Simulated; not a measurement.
# How long does CCSD(T) take for CH4BO?

CH4BO has 7 atoms, and is taken here as neutral and with spin multiplicity 2. A run at the CCSD(T)/def2-TZVPP level (149 basis functions) finished in 54 s, on 2 threads of an Intel Xeon Platinum 8175M (Skylake). Every run below took under a minute.

Neighbour distances: B–C 1.35 Å, O–H 0.96 to 0.97 Å, C–H 1.07 Å, B–H 1.17 Å. No bond of normal length joins CH2B and H2O, which come within 2.33 Å. Single points, computed with an electronic-structure code. Settings: def2-TZVPP (149 functions); unrestricted. Each run used 2 threads of an Intel Xeon Platinum 8175M (Skylake).
- PBE-D4: 7.0 s; energy −140.32780 hartree
- r²SCAN-D4: 15 s; energy −140.42681 hartree
- B3LYP-D4: 8.5 s; energy −140.52589 hartree
- PBE0-D4: 6.5 s; energy −140.33866 hartree
- ωB97M-V: 18 s; energy −140.44569 hartree
- CCSD(T) (3 frozen orbitals): 54 s; energy −140.22125 hartree, correlation energy −0.53519 hartree

No ratio to PBE-D4 is drawn for the higher levels, because of different settings or searches for a lower state.

The CCSD(T) run was launched with `dft run in.yaml --threads 2 --pin off --events-out ev --progress --plain --max-ram 4352MiB`.

Times are wall-clock times, each measured once on a shared host, where other jobs can slow it. The program was a development build of December 2026, and later builds may differ in speed. Unless noted, its times include a search for a lower state from other starts. Results belong to these settings; their convergence is not shown here.
